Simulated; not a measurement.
Timings for C4H8O2S: PBE, B2PLYP and more

C4H8O2S (SMILES CC=CC.O=S=O) has 15 atoms, and is taken here as neutral and with spin multiplicity 1. A run at the B2PLYP/def2-TZVPP level finished in 27 s, on 4 threads of an Intel Xeon at 2.5 GHz (Skylake/Cascade Lake). Every run below took under a minute.

Neighbour distances: S–O 1.43 to 1.44 Å, C–C 1.33 to 1.49 Å, C–H 1.09 to 1.10 Å. No bond of normal length joins C4H8 and SO2, which come within 2.73 Å. Single points, computed with an electronic-structure code. Settings: def2-TZVPP. Hardware for each run: 4 threads of an Intel Xeon at 2.5 GHz (Skylake/Cascade Lake).

Method     Energy (hartree)  Wall time  Notes
LDA        −702.08825        5.7 s
PBE-D4     −705.47512        6.6 s
r²SCAN-D4  −705.80652        10 s
B3LYP-D4   −706.03967        11 s
PBE0-D4    −705.51079        11 s
ωB97M-V    −705.84972        24 s
B2PLYP     −705.62925        27 s       11 frozen orbitals

On like hardware and at like settings, r²SCAN-D4 took about 1.5 times as long as PBE-D4, ωB97M-V about 3.7 times and B2PLYP about 4.0 times.

The B2PLYP run was launched with:
    dft run input.yaml --threads 4 --pin off --max-ram 10240MiB --backend cpu --events-out ev --progress --plain --runs-dir out

Each time is the wall time of a single run on a host shared with other jobs, which makes it rough. The program was a development build of December 2026, and later builds may differ in speed. Unless noted, its times include a search for a lower state from other starts. Results belong to these settings; their convergence is not shown here.
